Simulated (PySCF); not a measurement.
C5H10GeO at 2 levels of theory: results, times and hardware

C5H10GeO (SMILES CC(=O)CC=[CH][GeH3]) has 17 atoms, and is taken here as neutral and with spin multiplicity 1. An NMR calculation at the HSE06/pcSseg-1 level (193 basis functions) needed 60 s in PySCF, on 1 thread of an Arm Neoverse V1. Every run below took under five minutes.

Neighbour distances include: Ge–C 1.94 Å, C–O 1.20 Å, C–C 1.33 to 1.52 Å, Ge–H 1.49 to 1.50 Å. NMR calculations, computed with PySCF 2.14.0 (with in-house routines). Settings: pcSseg-1 (193 functions); density fitting. Hardware for each run: 1 thread of an Arm Neoverse V1.

Method   Mean C shielding (ppm)  Mean H shielding (ppm)  HOMO–LUMO gap (eV)  Wall time  Notes
HSE06    69.5                    28.02                   5.41                60 s
ωB97X-D  67.9                    28.05                   9.98                42 s       continuum solvent, acetone; also field gradients

No ratio is drawn from the two times, since the runs differ in settings.

Each time is the wall time of a single run on a host shared with other jobs, which makes it rough. The results hold for the settings shown, and need not be converged.
